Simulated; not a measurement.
# LiZnSiO at 3 levels of theory: results, times and hardware

LiZnSiO has 4 atoms, and is taken here with a charge of −1 and with spin multiplicity 3, which need not be its ground state. A run at the CCSD(T)/def2-SVPD level (93 basis functions) took 2.1 min, on 1 thread of an Arm Neoverse V1. Every run below took under five minutes.

Neighbour distances: Zn–Si 2.63 Å, Si–O 1.61 Å, Li–O 1.73 Å. Single points, computed with an electronic-structure code. Settings: unrestricted. Hardware for each run: 1 thread of an Arm Neoverse V1.
- PBE0 (def2-TZVPD, 151 functions; also forces): 68 s; energy −2151.26241 hartree
- MP2 (def2-TZVPPD, 177 functions; 11 frozen orbitals): 1.9 min; energy −2150.33595 hartree, correlation energy −1.19634 hartree
- CCSD(T) (def2-SVPD, 93 functions; 11 frozen orbitals): 2.1 min; energy −2149.36982 hartree, correlation energy −0.67111 hartree

No ratio to PBE0/def2-TZVPD is drawn for MP2/def2-TZVPPD or CCSD(T)/def2-SVPD, since the runs differ in settings. The highest filled level lies above zero in at least one run, where the extra charge is then held only by the finite basis. ⟨S²⟩ of the unrestricted determinant reaches 2.17, against 2.00 for a pure spin state. The T1 diagnostic reaches 0.083, so coupled cluster is less dependable here than usual.

The CCSD(T)/def2-SVPD run was launched with `dft run input.yaml --threads 1 --pin off --max-ram 2610MiB --events-out events.jsonl --progress --plain --runs-dir runs`.

Times are wall-clock times, each measured once on a shared host, where other jobs can slow it. The times of the program are those of a development build of December 2026. Unless noted, its times include a search for a lower state from other starts. Results belong to these settings; their convergence is not shown here.
